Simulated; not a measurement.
# C7H4BN: results and run times by method

C7H4BN (SMILES C#CB1C=CC(C#N)=C1) has 13 atoms, and is taken here as neutral and with spin multiplicity 1. A run at the CCSD(T)/def2-SVP level (146 basis functions) finished in 1.8 min, on 2 threads of an Intel Xeon at 2.5 GHz (Skylake/Cascade Lake). Every run below took under five minutes.

Neighbour distances: C–N 1.16 Å, C–C 1.22 to 1.51 Å, B–C 1.51 to 1.59 Å, C–H 1.08 to 1.09 Å. Single points, run with an electronic-structure code. Hardware for each run: 2 threads of an Intel Xeon at 2.5 GHz (Skylake/Cascade Lake).
- MP2 (def2-TZVPP, 335 functions; 9 frozen orbitals): 61 s; energy −347.89130 hartree, correlation energy −1.33028 hartree
- CCSD(T) (def2-SVP, 146 functions; 9 frozen orbitals): 1.8 min; energy −347.37576 hartree, correlation energy −1.20166 hartree

No cost ratio is given, since the runs differ in settings.

Another geometry was used too. Neighbour distances: C–N 1.15 Å, C–C 1.21 to 1.49 Å, B–C 1.49 to 1.58 Å, C–H 1.05 to 1.08 Å. Single point, computed with an electronic-structure code. Settings: def2-SVP (146 functions); no search from other starts. r²SCAN-D4 took 5.4 s on 2 threads of an Intel Xeon at 2.5 GHz (Skylake/Cascade Lake). Result: energy −348.15835 hartree, HOMO–LUMO gap 1.83 eV.

The CCSD(T)/def2-SVP run was launched with `dft run input.yaml --threads 2 --pin off --max-ram 5220MiB --events-out events.jsonl --progress --plain --runs-dir runs`.

Times are wall-clock times, each measured once on a host shared with other jobs, which makes it rough. The program was a development build of December 2026, and later builds may differ in speed. Unless noted, its times include a search for a lower state from other starts. The results hold for the settings shown, and need not be converged.
